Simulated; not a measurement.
ZrN3H7O at 2 levels of theory: results, times and hardware

ZrN3H7O has 12 atoms, and is taken here as neutral and with spin multiplicity 1. A run at the r²SCAN-D4/def2-SVP level (122 basis functions) needed 2.5 s, on 2 threads of an Arm Neoverse V2. Every run below took under ten seconds.

Neighbour distances include: Zr–O 2.30 Å, Zr–N 2.07 to 2.58 Å, N–O 1.51 Å, N–N 1.43 Å. Single points, computed with an electronic-structure code. Each run used 2 threads of an Arm Neoverse V2.

Method     Basis                     Energy (hartree)  HOMO–LUMO gap (eV)  Wall time  Notes
r²SCAN-D4  def2-SVP (122 functions)  −290.37356        3.66                2.5 s      no search from other starts; core potential
HF         STO-3G (54 functions)     −3742.35358       –                   0.38 s

No cost ratio is given, since the runs differ in settings.

The r²SCAN-D4/def2-SVP run was launched with:
    dft run input.yaml --threads 2 --pin off --max-ram 5220MiB --events-out events.jsonl --progress --plain --runs-dir runs

Times are wall-clock times, each measured once on a shared host, where other jobs can slow it. The times of the program are those of a development build of December 2026. Unless noted, its times include a search for a lower state from other starts. The results hold for the settings shown, and need not be converged.
